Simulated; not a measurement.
The cost of calculations on CHF2OSi

CHF2OSi (SMILES F[CH+]O[Si]F) has 6 atoms, and is taken here with a charge of +1 and with spin multiplicity 1. A run at the MP2/def2-TZVPP level (180 basis functions) needed 4.5 s, on 1 thread of an Arm Neoverse V1.

Neighbour distances include: Si–F 1.59 Å, Si–O 1.95 Å, C–F 1.27 Å, C–O 1.22 Å. Single points, computed with an electronic-structure code. Hardware for each run: 1 thread of an Arm Neoverse V1.

Method   Basis                       Energy (hartree)  Correlation energy (hartree)  HOMO–LUMO gap (eV)  Wall time  Notes
PBE0     def2-TZVPD (209 functions)  −602.56975        –                             6.66                10 s       also forces
MP2      def2-TZVPP (180 functions)  −602.00756        −0.95336                      –                   4.5 s      9 frozen orbitals
CCSD(T)  def2-SVP (79 functions)     −601.33640        −0.78107                      –                   5.1 s      9 frozen orbitals

No ratio to PBE0/def2-TZVPD is drawn for MP2/def2-TZVPP or CCSD(T)/def2-SVP, since the runs differ in settings.

Another geometry was used too. Neighbour distances include: Si–F 1.57 Å, Si–O 1.81 Å, C–F 1.29 Å, C–O 1.21 Å. Single point, run with an electronic-structure code. Settings: def2-SVP (79 functions); no search from other starts. r²SCAN-D4 took 2.1 s on 1 thread of an Arm Neoverse V1. Result: energy −602.34349 hartree.

The MP2/def2-TZVPP run was launched with:
    dft run input.yaml --threads 1 --pin off --max-ram 2610MiB --events-out events.jsonl --progress --plain --runs-dir runs

Times are wall-clock times, each measured once on a host shared with other jobs, which makes it rough. The program was a development build of December 2026, and later builds may differ in speed. Unless noted, its times include a search for a lower state from other starts. Results belong to these settings; their convergence is not shown here.
